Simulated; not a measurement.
What PBE and CCSD(T) cost for CH3OSb

CH3OSb (SMILES [C-]#[O+].[SbH3]) has 6 atoms, and is taken here as neutral and with spin multiplicity 1. A run at the CCSD(T)/def2-TZVPPD level (184 basis functions) took 2.0 min, on 2 threads of an Arm Neoverse N1. Every run below took under five minutes.

Neighbour distances: C–O 1.12 Å, Sb–H 1.71 Å. No bond of normal length joins CO and SbH3, which come within 3.45 Å. Single points, computed with an electronic-structure code. Settings: core potential. Each one ran with 2 threads of an Arm Neoverse N1.

Method     Basis                        Energy (hartree)  Correlation energy (hartree)  HOMO–LUMO gap (eV)  Wall time  Notes
BLYP-D4    def2-TZVPPD (184 functions)  −355.32830        –                             –                   3.7 s
PBE-D4     def2-TZVPPD (184 functions)  −355.25362        –                             –                   2.6 s
B97M-V     def2-TZVPPD (184 functions)  −355.37203        –                             –                   13 s
r²SCAN-D4  def2-TZVPPD (184 functions)  −355.41998        –                             –                   6.0 s
B3LYP-D4   def2-TZVPPD (184 functions)  −355.48585        –                             –                   4.7 s
HSE06-D4   def2-TZVPPD (184 functions)  −355.25676        –                             –                   5.5 s
PBE0-D4    def2-TZVPPD (184 functions)  −355.26457        –                             6.68                4.2 s
B2PLYP     def2-TZVPPD (184 functions)  −355.10445        –                             –                   9.5 s      6 frozen orbitals
MP2        def2-QZVPPD (316 functions)  −354.76182        −0.98851                      –                   18 s       6 frozen orbitals
CCSD(T)    def2-TZVPPD (184 functions)  −354.53298        −0.76633                      –                   2.0 min    6 frozen orbitals

With matching settings and hardware, PBE0-D4/def2-TZVPPD took about 1.6 times as long as PBE-D4/def2-TZVPPD, B2PLYP/def2-TZVPPD about 3.7 times and CCSD(T)/def2-TZVPPD about 46 times. No ratio to PBE-D4/def2-TZVPPD is drawn for MP2/def2-QZVPPD, since the runs differ in settings.

The CCSD(T)/def2-TZVPPD run was launched with:
    dft run in.yaml --threads 2 --pin off --events-out ev --progress --plain --max-ram 5222MiB

Each time is the wall time of a single run on a host shared with other jobs, which makes it rough. The program was a development build of December 2026, and later builds may differ in speed. Unless noted, its times include a search for a lower state from other starts. The results hold for the settings shown, and need not be converged.
